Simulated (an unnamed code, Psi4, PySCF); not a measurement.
# NHO3 at 17 levels of theory: results, times and hardware

NHO3 (SMILES O=[N+]([O-])O) has 5 atoms, and is taken here as neutral and with spin multiplicity 1. A run at the CCSD(T)/def2-SVPD level (97 basis functions) needed 12 s in the unnamed code, on 1 thread of an AMD EPYC 9B45 (Zen 5).

Neighbour distances: N–O 1.19 to 1.39 Å, O–H 0.97 Å. Single points, run with the unnamed code. Settings: def2-SVPD (97 functions). Each one ran with 1 thread of an AMD EPYC 9B45 (Zen 5).

| Method | Energy (hartree) | Correlation energy (hartree) | HOMO–LUMO gap (eV) | Wall time | Notes |
| --- | --- | --- | --- | --- | --- |
| BLYP | −280.68320 | – | 4.53 | 1.9 s |  |
| PBE | −280.44417 | – | 4.57 | 1.8 s |  |
| r²SCAN | −280.57029 | – | 5.10 | 2.9 s |  |
| HF | −279.24364 | – | 15.81 | 1.1 s |  |
| B3LYP | −280.69815 | – | 6.87 | 2.0 s |  |
| PBE0 | −280.41105 | – | 7.49 | 1.9 s |  |
| ωB97M-V | −280.62150 | – | 12.34 | 12 s |  |
| PBE-QIDH | −280.29380 | – | – | 2.9 s | 4 frozen orbitals |
| MP2 | −280.01388 | −0.77024 | – | 1.5 s | 4 frozen orbitals |
| RPA@PBE | −280.31099 | −1.11784 | – | 3.3 s | 4 frozen orbitals |
| CCSD(T) | −280.04127 | −0.79763 | – | 12 s | 4 frozen orbitals |

At the same numerical settings on the same kind of machine, PBE-QIDH took about 1.6 times as long as PBE, MP2 about 0.86 times and RPA@PBE about 1.9 times. A ratio under one can come from fewer iterations or a quieter host. No ratio to PBE is drawn for CCSD(T), since the runs differ in settings. MP2 gives 97 % of the correlation energy of CCSD(T).

Neighbour distances at the start: N–O 1.19 to 1.39 Å, O–H 0.97 Å. Geometry optimisations, computed with the unnamed code. Settings: def2-TZVPP (138 functions).

| Method | Energy (hartree) | Correlation energy (hartree) | Dipole (D) | Wall time | Hardware | Notes |
| --- | --- | --- | --- | --- | --- | --- |
| PBE-D4 | −280.76082 | – | 2.10 | 26 s | 2 threads, AMD EPYC (Zen 3) |  |
| r²SCAN-D4 | −280.89437 | – | 2.21 | 40 s | 2 threads, AMD EPYC (Zen 3) |  |
| B3LYP-D4 | −281.01940 | – | 2.31 | 33 s | 2 threads, AMD EPYC (Zen 3) |  |
| B2PLYP | −280.83900 | – | – | 2.0 min | 2 threads, AMD EPYC (Zen 3) | 4 frozen orbitals |
| MP2 | −280.50010 | −0.92926 | – | 24 s | 2 threads, Arm Neoverse V1 | 4 frozen orbitals |

No ratio to PBE-D4 is drawn for the higher levels, because of different hardware or settings or possibly different numbers of steps.

Neighbour distances: N–O 1.19 to 1.39 Å, O–H 0.97 Å. Single points, computed with Psi4 1.11. Settings: def2-SVPD (97 functions).

| Method | Energy (hartree) | Correlation energy (hartree) | HOMO–LUMO gap (eV) | Dipole (D) | Hardware | Notes |
| --- | --- | --- | --- | --- | --- | --- |
| PBE | −280.44417 | – | 4.57 | 2.30 | 1 thread, Intel Xeon 6975P-C (Granite Rapids) | also forces |
| r²SCAN | −280.57029 | – | 5.10 | 2.36 | 1 thread, Intel Xeon 6975P-C (Granite Rapids) | also forces |
| HF | −279.24364 | – | 15.81 | 2.66 | 1 thread, Intel Xeon Platinum 8259CL (Cascade Lake) | also forces |
| PBE0 | −280.41105 | – | 7.49 | 2.39 | 1 thread, Intel Xeon 6975P-C (Granite Rapids) |  |
| DSD-PBEP86 | −280.20393 | – | – | – | 1 thread, Intel Xeon Platinum 8259CL (Cascade Lake) | 4 frozen orbitals; density fitting for correlation |
| MP2 | −280.01388 | −0.77024 | – | – | 1 thread, Intel Xeon Platinum 8259CL (Cascade Lake) | 4 frozen orbitals |
| MP3 | −279.99566 | −0.75202 | – | – | 1 thread, Intel Xeon Platinum 8259CL (Cascade Lake) | 4 frozen orbitals |
| CCSD(T) | −280.04127 | −0.79763 | – | – | 1 thread, Intel Xeon Platinum 8259CL (Cascade Lake) | 4 frozen orbitals |

MP2 gives 97 % of the correlation energy of CCSD(T).

The geometry is the same as just above. Single points, computed with PySCF 2.14.0. Settings: def2-SVPD (97 functions). Each one ran with 1 thread of an AMD EPYC 9R45 (Zen 5).

| Method | Energy (hartree) | Correlation energy (hartree) | HOMO–LUMO gap (eV) | Dipole (D) | Notes |
| --- | --- | --- | --- | --- | --- |
| PBE | −280.44417 | – | 4.57 | 2.30 |  |
| r²SCAN | −280.57029 | – | 5.10 | 2.36 |  |
| B3LYP | −280.69815 | – | 6.87 | 2.38 |  |
| B2PLYP | −280.46959 | – | – | – | 4 frozen orbitals |
| CCSD(T) | −280.04127 | −0.79763 | – | – | 4 frozen orbitals |

The CCSD(T)/def2-SVPD (unnamed code) run was launched with `dft run molecule.yaml --threads 1 --pin off --max-ram 3480MiB --events-out events.jsonl --progress --plain --runs-dir runs`.

Times are wall-clock times, each measured once on a host shared with other jobs, which makes it rough. The times of the unnamed code are those of a development build of December 2026. Unless noted, its times include a search for a lower state from other starts. Results belong to these settings; their convergence is not shown here.
